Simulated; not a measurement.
# Mn2P at 2 levels of theory: results, times and hardware

The system is a crystal of composition Mn2P. A relaxation of cell and atoms at the r²SCAN level (9 atoms, 3×3×6 k mesh) finished in 11 min, on 1 thread of an Arm Neoverse V2.

Starting cell: 9 atoms, space group P321, edges of 6.082, 6.082 and 3.457 Å, angles of 90°, 90° and 120°, 12.30 Å³ per atom. Relaxations of cell and atoms, computed with an electronic-structure code. Further output: populations. Settings: a 3×3×6 k mesh; spin-polarised. Hardware for each run: 1 thread of an Arm Neoverse V2.

| Method | Basis | Relaxed volume (Å³/atom) | Gap (eV) | Net moment (μB) | Wall time |
| --- | --- | --- | --- | --- | --- |
| PBE | PAW, 420 eV | 11.57 | none | 10.40 | 4.4 min |
| r²SCAN | PAW, 500 eV | 11.96 | none | 15.33 | 11 min |

No ratio is drawn from the two times, since the runs differ in settings.

The r²SCAN run was launched with `dft run input.yaml --threads 1 --pin off --max-ram 3072MiB --backend cpu --events-out ev --progress --plain --runs-dir out`.

Times are wall-clock times, each measured once on a shared host, where other jobs can slow it. The program was a development build of December 2026, and later builds may differ in speed. Some runs may not have reached the lowest state. Results belong to these settings; their convergence is not shown here.
